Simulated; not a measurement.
# The cost of calculations on C4H4O3

C4H4O3 (SMILES O=CC1(C=O)CO1) has 11 atoms, and is taken here as neutral and with spin multiplicity 1. A run at the CCSD(T)/def2-SVP level (118 basis functions) finished in 25 s, on 2 threads of an Intel Xeon at 2.7 GHz. Every run below took under a minute.

Neighbour distances: C–O 1.20 to 1.43 Å, C–C 1.49 to 1.52 Å, C–H 1.10 to 1.12 Å. Single points, run with an electronic-structure code. Each one ran with 2 threads of an Intel Xeon at 2.7 GHz.

| Method | Basis | Energy (hartree) | Correlation energy (hartree) | Wall time | Notes |
| --- | --- | --- | --- | --- | --- |
| MP2 | def2-TZVPP (273 functions) | −379.78437 | −1.31914 | 16 s | 7 frozen orbitals |
| CCSD(T) | def2-SVP (118 functions) | −379.15048 | −1.13335 | 25 s | 7 frozen orbitals |

No cost ratio is given, since the runs differ in settings.

Another geometry was used too. Neighbour distances: C–O 1.19 to 1.41 Å, C–C 1.49 to 1.50 Å, C–H 1.08 to 1.11 Å. Single point, run with an electronic-structure code. Settings: def2-SVP (118 functions); no search from other starts. r²SCAN-D4 took 2.3 s on 2 threads of an Intel Xeon at 2.7 GHz. Result: energy −379.93857 hartree, HOMO–LUMO gap 3.54 eV.

The CCSD(T)/def2-SVP run was launched with `dft run input.yaml --threads 2 --pin off --max-ram 5220MiB --events-out events.jsonl --progress --plain --runs-dir runs`.

Each time is the wall time of a single run on a shared host, where other jobs can slow it. The times of the program are those of a development build of December 2026. Unless noted, its times include a search for a lower state from other starts. Results belong to these settings; their convergence is not shown here.
